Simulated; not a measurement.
# What PBE and CCSD(T) cost for C4H12FO4Ta

C4H12FO4Ta has 22 atoms, and is taken here as neutral and with spin multiplicity 1. A run at the CCSD(T)/def2-TZVPP level finished in 1.8 min, on one NVIDIA H100 GPU and 4 threads of an AMD EPYC 7R13 (Zen 3).

Neighbour distances: Ta–F 1.93 Å, Ta–O 1.89 to 1.91 Å, C–O 1.39 to 1.40 Å, C–H 1.10 Å. Single points, run with an electronic-structure code. Settings: def2-TZVPP; core potential. Each one ran with one NVIDIA H100 GPU and 4 threads of an AMD EPYC 7R13 (Zen 3).

| Method | Energy (hartree) | Dipole (D) | Wall time | Notes |
| --- | --- | --- | --- | --- |
| PBE-D4 | −617.32591 | 1.00 | 2.3 s | also forces |
| r²SCAN-D4 | −617.66492 | 1.04 | 3.8 s | also forces |
| B3LYP-D4 | −617.96742 | 1.06 | 2.9 s | also forces |
| PBE0-D4 | −617.29049 | 1.06 | 2.6 s | also forces |
| ωB97M-V | −617.61281 | 1.06 | 4.3 s | also forces |
| PBE-QIDH | −617.10358 | – | 3.8 s |  |
| MP2 | −616.51053 | – | 2.9 s |  |
| CCSD(T) | −616.63235 | – | 1.8 min |  |

No ratio to PBE-D4 is drawn for the higher levels, because of different settings or a GPU on a shared host.

Times are wall-clock times, each measured once on a shared host, where other jobs can slow it. Other jobs may have used the GPU too. The times of the program are those of a development build of December 2026. Unless noted, its times include a search for a lower state from other starts. Results belong to these settings; their convergence is not shown here.
